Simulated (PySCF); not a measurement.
# How long does B3LYP take for CH6GeNP?

CH6GeNP (SMILES C=[N][GeH2][PH2]) has 10 atoms, and is taken here as neutral and with spin multiplicity 1. An NMR calculation at the B3LYP/pcSseg-2 level (262 basis functions) finished in 23 s in PySCF, on 1 thread of an Arm Neoverse V2.

Neighbour distances include: Ge–P 2.32 Å, Ge–N 1.86 Å, C–N 1.26 Å, Ge–H 1.54 to 1.55 Å. NMR calculations, run with PySCF 2.14.0 (with in-house routines). Settings: pcSseg-2 (262 functions); density fitting. Each one ran with 1 thread of an Arm Neoverse V2.

| Method | Mean C shielding (ppm) | Mean H shielding (ppm) | HOMO–LUMO gap (eV) | Wall time |
| --- | --- | --- | --- | --- |
| B97-D | 9.7 | 26.11 | 3.91 | 31 s |
| PBE | 3.7 | 25.84 | 3.79 | 31 s |
| B3LYP | 3.8 | 26.19 | 5.75 | 23 s |
| BHandHLYP | 8.1 | 26.37 | 8.57 | 30 s |
| PBE0 | 6.4 | 26.01 | 6.21 | 29 s |

At the same numerical settings on the same kind of machine, B3LYP took about 0.76 times as long as PBE. A ratio under one can come from fewer iterations or a quieter host. No ratio to PBE is drawn for BHandHLYP or PBE0, because of possibly different loads on the hosts.

Each time is the wall time of a single run on a shared host, where other jobs can slow it. The results hold for the settings shown, and need not be converged.
